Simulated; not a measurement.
# What HF and r²SCAN cost for BSnNH2Br

BSnNH2Br (SMILES BrB[N]=[SnH]) has 6 atoms, and is taken here as neutral and with spin multiplicity 2. A run at the r²SCAN-D4/def2-SVP level (96 basis functions) finished in 1.5 s, on 2 threads of an Intel Xeon 6975P-C (Granite Rapids).

Neighbour distances include: Sn–N 1.97 Å, B–Br 1.92 Å, B–N 1.35 Å, Sn–H 1.87 Å. Single points, computed with an electronic-structure code. Settings: unrestricted. Each one ran with 2 threads of an Intel Xeon 6975P-C (Granite Rapids).

| Method | Basis | Energy (hartree) | Wall time | Notes |
| --- | --- | --- | --- | --- |
| r²SCAN-D4 | def2-SVP (96 functions) | −2868.91214 | 1.5 s | no search from other starts; core potential |
| HF | STO-3G (57 functions) | −8587.27498 | 2.1 s |  |

No cost ratio is given, since the runs differ in settings.

The r²SCAN-D4/def2-SVP run was launched with `dft run input.yaml --threads 2 --pin off --max-ram 4350MiB --events-out events.jsonl --progress --plain --runs-dir runs`.

Times are wall-clock times, each measured once on a host shared with other jobs, which makes it rough. The times of the program are those of a development build of December 2026. Unless noted, its times include a search for a lower state from other starts. The results hold for the settings shown, and need not be converged.
